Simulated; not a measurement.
# What r²SCAN and MP2 cost for C2BFLi

C2BFLi (SMILES FB1[C]2[Li-][C+]12) has 5 atoms, and is taken here as neutral and with spin multiplicity 2. A run at the MP2/def2-TZVPP level (143 basis functions) finished in 3.3 s, on 1 thread of an Arm Neoverse V1. Every run below took under ten seconds.

Neighbour distances: B–F 1.31 Å, C–C 1.36 Å, B–C 1.49 Å, Li–C 1.97 Å. Single points, run with an electronic-structure code. Settings: unrestricted. Each one ran with 1 thread of an Arm Neoverse V1.
- PBE0 (def2-TZVPD, 168 functions; also forces): 8.7 s; energy −208.20040 hartree, dipole 5.75 D
- MP2 (def2-TZVPP, 143 functions; 4 frozen orbitals): 3.3 s; energy −207.99437 hartree, correlation energy −0.65858 hartree
- CCSD(T) (def2-SVP, 65 functions; 4 frozen orbitals): 7.5 s; energy −207.62773 hartree, correlation energy −0.53746 hartree

No ratio to PBE0/def2-TZVPD is drawn for MP2/def2-TZVPP or CCSD(T)/def2-SVP, since the runs differ in settings.

Another geometry was used too. Neighbour distances: B–F 1.32 Å, C–C 1.37 Å, B–C 1.50 Å, Li–C 1.94 Å. Single point, run with an electronic-structure code. Settings: def2-SVP (65 functions); unrestricted; no search from other starts. r²SCAN-D4 took 3.3 s on 1 thread of an Arm Neoverse V1. Result: energy −208.09842 hartree.

The MP2/def2-TZVPP run was launched with `dft run input.yaml --threads 1 --pin off --max-ram 2610MiB --events-out events.jsonl --progress --plain --runs-dir runs`.

Times are wall-clock times, each measured once on a host shared with other jobs, which makes it rough. The program was a development build of December 2026, and later builds may differ in speed. Unless noted, its times include a search for a lower state from other starts. Results belong to these settings; their convergence is not shown here.
